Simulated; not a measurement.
Timings for C2HF2NSe: BLYP, CCSD(T) and more

C2HF2NSe (SMILES FC1=NC(F)[Se]1) has 7 atoms, and is taken here as neutral and with spin multiplicity 1. A run at the CCSD(T)/def2-TZVPP level (217 basis functions) finished in 3.3 min, on 4 threads of an Arm Neoverse V1.

Neighbour distances: C–Se 1.89 to 2.03 Å, C–F 1.30 to 1.34 Å, C–N 1.27 to 1.44 Å, C–H 1.09 Å. Single points, run with an electronic-structure code. Hardware for each run: 4 threads of an Arm Neoverse V1.

Method     Basis                       Energy (hartree)  Correlation energy (hartree)  HOMO–LUMO gap (eV)  Dipole (D)  Wall time  Notes
BLYP-D4    def2-TZVPP (217 functions)  −2732.89912       –                             3.50                –           1.9 s
revPBE-D4  def2-TZVPP (217 functions)  −2732.62169       –                             3.60                –           1.9 s
B97M-V     def2-TZVPP (217 functions)  −2732.37757       –                             4.13                –           9.0 s
r²SCAN-D4  def2-TZVPP (217 functions)  −2732.73460       –                             3.95                1.82        4.8 s      also forces
HSE06-D4   def2-TZVPP (217 functions)  −2732.26703       –                             4.87                –           3.6 s
LC-ωPBE    def2-TZVPP (217 functions)  −2732.36034       –                             10.62               –           2.7 s
PBE0-D4    def2-TZVPP (217 functions)  −2732.27827       –                             5.66                –           3.3 s
B2PLYP     def2-TZVPP (217 functions)  −2732.30574       –                             –                   –           6.0 s      14 frozen orbitals
MP2        def2-QZVPP (404 functions)  −2731.27930       −1.65468                      –                   –           21 s       14 frozen orbitals
RPA@PBE    def2-TZVPP (217 functions)  −2731.38659       −1.90714                      –                   –           5.5 s      14 frozen orbitals
CCSD(T)    def2-TZVPP (217 functions)  −2730.89125       −1.32809                      –                   –           3.3 min    14 frozen orbitals

With matching settings and hardware, B2PLYP/def2-TZVPP took about 3.2 times as long as BLYP-D4/def2-TZVPP, RPA@PBE/def2-TZVPP about 2.9 times and CCSD(T)/def2-TZVPP about 110 times. No ratio to BLYP-D4/def2-TZVPP is drawn for r²SCAN-D4/def2-TZVPP or MP2/def2-QZVPP, since the runs differ in settings.

The CCSD(T)/def2-TZVPP run was launched with:
    dft run in.yaml --threads 4 --pin off --events-out ev --progress --plain --max-ram 10444MiB

Each time is the wall time of a single run on a host shared with other jobs, which makes it rough. The times of the program are those of a development build of December 2026. Unless noted, its times include a search for a lower state from other starts. Results belong to these settings; their convergence is not shown here.
